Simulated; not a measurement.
The cost of calculations on CH2CaSi

CH2CaSi (SMILES [CH]1=[Si+][CaH-]1) has 5 atoms, and is taken here as neutral and with spin multiplicity 3, which need not be its ground state. A run at the PBE0/def2-TZVPD level (134 basis functions) took 83 s, on 1 thread of an Intel Xeon at 2.5 GHz (Skylake/Cascade Lake). Every run below took under five minutes.

Neighbour distances include: Ca–Si 2.72 Å, Ca–C 3.05 Å, Si–C 1.79 Å, Ca–H 1.97 Å. Single points, computed with an electronic-structure code. Settings: unrestricted. Each one ran with 1 thread of an Intel Xeon at 2.5 GHz (Skylake/Cascade Lake).

Method     Basis                    Energy (hartree)  Wall time  Notes
r²SCAN-D4  def2-SVP (66 functions)  −1005.89995       22 s       no search from other starts
HF         STO-3G (29 functions)    −993.90674        16 s

No cost ratio is given, since the runs differ in settings. ⟨S²⟩ of the unrestricted determinant reaches 2.59, against 2.00 for a pure spin state. A busy host probably lengthened the runs of r²SCAN-D4/def2-SVP and HF/STO-3G.

Another geometry was used too. Neighbour distances include: Ca–Si 3.05 Å, Ca–C 2.47 Å, Si–C 1.66 Å, Ca–H 2.01 Å. Single point, computed with an electronic-structure code. Settings: def2-TZVPD (134 functions); unrestricted. PBE0 took 83 s on 1 thread of an Intel Xeon at 2.5 GHz (Skylake/Cascade Lake). Result: energy −1005.87901 hartree.

The PBE0/def2-TZVPD run was launched with:
    dft run input.yaml --threads 1 --pin off --max-ram 2610MiB --events-out events.jsonl --progress --plain --runs-dir runs

Times are wall-clock times, each measured once on a shared host, where other jobs can slow it. The program was a development build of December 2026, and later builds may differ in speed. Unless noted, its times include a search for a lower state from other starts. Results belong to these settings; their convergence is not shown here.
